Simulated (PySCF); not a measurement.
# The cost of calculations on C6H11B2FN

C6H11B2FN (SMILES C[B-](C)(F)N1BC=CC=C1) has 21 atoms, and is taken here with a charge of −1 and with spin multiplicity 1. An NMR calculation at the PBE0/pcSseg-1 level (225 basis functions) needed 44 s in PySCF, on 1 thread of an Arm Neoverse V1.

Neighbour distances include: B–F 1.46 Å, C–N 1.34 Å, B–N 1.44 to 1.60 Å, C–C 1.38 to 1.41 Å. NMR calculation, computed with PySCF 2.14.0 (with in-house routines). Settings: pcSseg-1 (225 functions); density fitting. PBE0 took 44 s on 1 thread of an Arm Neoverse V1. Result: mean C shielding 91.4 ppm, mean H shielding 28.42 ppm, HOMO–LUMO gap 5.63 eV.

The geometry is the same as above. Single point, run with PySCF 2.14.0 (with in-house routines). Settings: ma-def2-SVP (235 functions); density fitting; continuum solvent, dichloromethane. ωB97X-D3(BJ) took 28 s on 1 thread of an Arm Neoverse V1. Result: energy −439.70539 hartree, HOMO–LUMO gap 9.22 eV.

Each time is the wall time of a single run on a host shared with other jobs, which makes it rough. The results hold for the settings shown, and need not be converged.
